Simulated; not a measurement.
# How long does CCSD(T) take for CH6SSn?

CH6SSn has 9 atoms, and is taken here as neutral and with spin multiplicity 1. A run at the CCSD(T)/def2-TZVPP level (207 basis functions) finished in 49 s, on 4 threads of an Intel Xeon Platinum 8259CL (Cascade Lake), building on an earlier run.

Neighbour distances: Sn–S 2.43 Å, C–S 1.83 Å, Sn–H 1.71 to 1.72 Å, C–H 1.10 Å. Single points, run with an electronic-structure code. Settings: no search from other starts. Hardware for each run: 4 threads of an Intel Xeon Platinum 8259CL (Cascade Lake).

| Method | Basis | Energy (hartree) | Correlation energy (hartree) | HOMO–LUMO gap (eV) | Dipole (D) | Wall time | Notes |
| --- | --- | --- | --- | --- | --- | --- | --- |
| BLYP-D4 | def2-TZVP (154 functions) | −654.15303 | – | 4.06 | – | 1.6 s | core potential; started from an earlier run |
| PBE-D4 | def2-TZVP (154 functions) | −653.99539 | – | 4.14 | 1.44 | 1.9 s | core potential; started from an earlier run; also forces |
| r²SCAN-D4 | def2-TZVP (154 functions) | −654.25631 | – | 4.69 | – | 2.4 s | core potential; started from an earlier run |
| HF | STO-3G (47 functions) | −6397.40230 | – | 15.90 | – | 0.50 s |  |
| B3LYP-D4 | def2-TZVP (154 functions) | −654.33923 | – | 5.68 | – | 1.8 s | core potential; started from an earlier run |
| PBE0-D4 | def2-TZVP (154 functions) | −654.04888 | – | 6.16 | – | 1.8 s | core potential; started from an earlier run |
| ωB97M-V | def2-TZVP (154 functions) | −654.12004 | – | 9.93 | – | 4.8 s | core potential; started from an earlier run |
| PBE-QIDH | def2-TZVP (154 functions) | −653.74836 | – | – | – | 3.5 s | 10 frozen orbitals; core potential; started from an earlier run |
| MP2 | def2-TZVP (154 functions) | −652.93653 | −0.67032 | – | – | 2.1 s | 10 frozen orbitals; core potential; started from an earlier run |
| RPA@PBE | def2-TZVP (154 functions) | −653.30250 | −1.08237 | – | – | 3.2 s | 10 frozen orbitals; core potential; started from an earlier run |
| CCSD(T) | def2-TZVPP (207 functions) | −653.02472 | −0.75683 | – | – | 49 s | 10 frozen orbitals; core potential; started from an earlier run |

No ratio to PBE-D4/def2-TZVP is drawn for the higher levels, since the runs differ in settings.

The CCSD(T)/def2-TZVPP run was launched with `dft run in.yaml --threads 4 --pin off --events-out ev --progress --plain --max-ram 3916MiB`.

Times are wall-clock times, each measured once on a shared host, where other jobs can slow it. The times of the program are those of a development build of December 2026. The results hold for the settings shown, and need not be converged.
